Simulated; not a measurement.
# Timings for GaGeSi2NH10: LDA, CCSD(T) and more

GaGeSi2NH10 (SMILES [GaH2][NH][SiH2][SiH2][GeH3]) has 15 atoms, and is taken here as neutral and with spin multiplicity 1. A run at the CCSD(T)/def2-TZVPP level (351 basis functions) needed 19 s, on one NVIDIA H100 GPU and 2 threads of an AMD EPYC 7R13 (Zen 3). Every run below took under a minute.

Neighbour distances include: Ge–Si 2.38 Å, Ga–N 1.85 Å, Si–Si 2.35 Å, Si–N 1.72 Å. Single points, computed with an electronic-structure code. Each one ran with one NVIDIA H100 GPU and 2 threads of an AMD EPYC 7R13 (Zen 3).

| Method | Basis | Energy (hartree) | Correlation energy (hartree) | HOMO–LUMO gap (eV) | Dipole (D) | Wall time | Notes |
| --- | --- | --- | --- | --- | --- | --- | --- |
| LDA | def2-TZVPP (351 functions) | −4632.64826 | – | 4.20 | – | 2.1 s |  |
| BLYP-D4 | def2-TZVPP (351 functions) | −4641.78750 | – | 4.33 | – | 3.2 s |  |
| B97M-V | def2-TZVPP (351 functions) | −4640.77598 | – | 4.87 | – | 4.2 s |  |
| r²SCAN-D4 | def2-TZVPP (351 functions) | −4641.57947 | – | 4.87 | 0.73 | 3.9 s | also forces |
| HSE06-D4 | def2-TZVPP (351 functions) | −4640.84537 | – | 5.60 | – | 3.5 s |  |
| PBE0-D4 | def2-TZVPP (351 functions) | −4640.86352 | – | 6.36 | – | 3.4 s |  |
| r²SCANh-D4 | def2-TZVPP (351 functions) | −4641.55534 | – | 5.60 | – | 2.5 s |  |
| B2PLYP | def2-TZVPP (351 functions) | −4640.64772 | – | – | – | 3.6 s | 29 frozen orbitals |
| MP2 | def2-QZVPP (675 functions) | −4638.44135 | −1.51400 | – | – | 8.0 s | 29 frozen orbitals |
| RPA@PBE | def2-TZVPP (351 functions) | −4638.37332 | −1.65794 | – | – | 3.4 s | 29 frozen orbitals |
| CCSD(T) | def2-TZVPP (351 functions) | −4637.89127 | −1.06738 | – | – | 19 s | 29 frozen orbitals |

No ratio to LDA/def2-TZVPP is drawn for the higher levels, because of different settings or a GPU on a shared host.

The CCSD(T)/def2-TZVPP run was launched with `dft run in.yaml --threads 2 --pin off --events-out ev --progress --plain --max-ram 22528MiB --backend cuda --devices 0, --max-vram 18GiB`.

Each time is the wall time of a single run on a shared host, where other jobs can slow it. Other jobs may have used the GPU too. The program was a development build of December 2026, and later builds may differ in speed. Unless noted, its times include a search for a lower state from other starts. Results belong to these settings; their convergence is not shown here.
